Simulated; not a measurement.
# The cost of calculations on Hf4O6

Hf4O6 has 10 atoms, and is taken here with a charge of +1 and with spin multiplicity 4, which need not be its ground state. A run at the MP2/def2-SVP level (212 basis functions) took 11 s, on 4 threads of an Arm Neoverse V2, building on an earlier run. Every run below took under a minute.

Neighbour distances: Hf–Hf 3.30 to 3.40 Å, Hf–O 1.97 Å. Single points, run with an electronic-structure code. Settings: unrestricted; no search from other starts; core potential; started from an earlier run. Each run used 4 threads of an Arm Neoverse V2.

| Method | Basis | Energy (hartree) | Correlation energy (hartree) | Wall time | Notes |
| --- | --- | --- | --- | --- | --- |
| PBE-D4 | def2-TZVP (346 functions) | −643.70385 | – | 14 s |  |
| r²SCAN-D4 | def2-TZVP (346 functions) | −643.95746 | – | 37 s |  |
| HF | def2-TZVP (346 functions) | −639.72717 | – | 33 s |  |
| B3LYP-D4 | def2-TZVP (346 functions) | −644.11346 | – | 40 s |  |
| PBE0-D4 | def2-TZVP (346 functions) | −643.51885 | – | 33 s |  |
| MP2 | def2-SVP (212 functions) | −641.06823 | −1.96421 | 11 s | 6 frozen orbitals |

No ratio to PBE-D4/def2-TZVP is drawn for the higher levels, because of different settings or a start from an earlier run.

The MP2/def2-SVP run was launched with `dft run in.yaml --threads 4 --pin off --events-out ev --progress --plain --max-ram 6963MiB`.

Times are wall-clock times, each measured once on a host shared with other jobs, which makes it rough. The program was a development build of December 2026, and later builds may differ in speed. Results belong to these settings; their convergence is not shown here.
